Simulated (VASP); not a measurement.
# Mg3Zn5O8: results and run times by method

The system is an interface cell of composition Mg3Zn5O8. A run at the HSE06 level (16 atoms, 4×4×1 k mesh) finished in 26 min in VASP, on one NVIDIA H100 GPU and 4 MPI ranks on an AMD EPYC 7R13 (Zen 3).

Cell: 16 atoms, edges of 2.980, 2.980 and 17.126 Å, angles of 90°. Single points with forces and stress, run with VASP 6.6.1. Settings: plane waves to 520 eV with PAW (Mg, O, Zn); no spin polarisation.
- PBEsol (6×6×1 mesh): 2.3 min with 1 MPI rank on an Intel Xeon (Emerald Rapids); gap 1.40 eV, largest force 0.043 eV/Å
- HSE06 (4×4×1 mesh; PRECFOCK = Fast; also fields on a grid): 26 min on one NVIDIA H100 GPU and 4 MPI ranks on an AMD EPYC 7R13 (Zen 3); gap 3.23 eV, largest force 0.096 eV/Å

No cost ratio is given, since the runs differ in hardware and settings. The time of HSE06 includes a first step with PBE, which took 44 s. A busy host probably lengthened the run of HSE06.

Each step of the HSE06 run was launched with `mpirun -np 4 vasp_std > vasp.out`.

Times are wall-clock times, each measured once on a host shared with other jobs, which makes it rough. Other jobs may have used the GPU too. Gaps lie between the cell's highest filled and lowest empty level on the k mesh. The results hold for the settings shown, and need not be converged.
